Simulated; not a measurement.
# How long does B2PLYP take for MgPtH5?

MgPtH5 has 7 atoms, and is taken here with a charge of −1 and with spin multiplicity 3, which need not be its ground state. A run at the B2PLYP/def2-TZVPPD level took 4.7 s, on 4 threads of an AMD EPYC 9R45 (Zen 5).

Neighbour distances: Mg–Pt 2.47 Å, Pt–H 1.59 to 1.65 Å. Single points, computed with an electronic-structure code. Settings: def2-TZVPPD; unrestricted; core potential. Each run used 4 threads of an AMD EPYC 9R45 (Zen 5).

| Method | Energy (hartree) | Wall time | Notes |
| --- | --- | --- | --- |
| PBE-D4 | −322.35746 | 2.1 s |  |
| r²SCAN-D4 | −322.46785 | 3.4 s |  |
| B3LYP-D4 | −322.50906 | 2.7 s |  |
| PBE0-D4 | −322.31807 | 2.4 s |  |
| ωB97M-V | −322.28132 | 9.6 s |  |
| B2PLYP | −322.20686 | 4.7 s | 1 frozen orbital |

No ratio to PBE-D4 is drawn for the higher levels, because of searches for a lower state.

The B2PLYP run was launched with `dft run input.yaml --threads 4 --pin off --max-ram 10240MiB --backend cpu --events-out ev --progress --plain --runs-dir out`.

Each time is the wall time of a single run on a host shared with other jobs, which makes it rough. The program was a development build of December 2026, and later builds may differ in speed. Unless noted, its times include a search for a lower state from other starts. The results hold for the settings shown, and need not be converged.
